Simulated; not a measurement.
# C3H5BF2S at 3 levels of theory: results, times and hardware

C3H5BF2S (SMILES CC(=S)CB(F)F) has 12 atoms, and is taken here as neutral and with spin multiplicity 1. A run at the CCSD(T)/def2-SVP level (127 basis functions) needed 30 s, on 2 threads of an Intel Xeon at 2.7 GHz. Every run below took under a minute.

Neighbour distances include: C–S 1.64 Å, B–F 1.33 Å, C–C 1.50 to 1.51 Å, B–C 1.58 Å. Single points, computed with an electronic-structure code. Each one ran with 2 threads of an Intel Xeon at 2.7 GHz.

| Method | Basis | Energy (hartree) | Correlation energy (hartree) | Wall time | Notes |
| --- | --- | --- | --- | --- | --- |
| MP2 | def2-TZVPP (298 functions) | −739.14171 | −1.25950 | 12 s | 11 frozen orbitals |
| CCSD(T) | def2-SVP (127 functions) | −738.40684 | −1.06845 | 30 s | 11 frozen orbitals |

No ratio is drawn from the two times, since the runs differ in settings.

Another geometry was used too. Neighbour distances include: C–S 1.62 Å, B–F 1.31 Å, C–C 1.49 to 1.50 Å, B–C 1.59 Å. Single point, computed with an electronic-structure code. Settings: def2-SVP (127 functions); no search from other starts. r²SCAN-D4 took 2.5 s on 2 threads of an Intel Xeon at 2.7 GHz. Result: energy −739.59464 hartree.

The CCSD(T)/def2-SVP run was launched with `dft run input.yaml --threads 2 --pin off --max-ram 4350MiB --events-out events.jsonl --progress --plain --runs-dir runs`.

Each time is the wall time of a single run on a host shared with other jobs, which makes it rough. The times of the program are those of a development build of December 2026. Unless noted, its times include a search for a lower state from other starts. The results hold for the settings shown, and need not be converged.
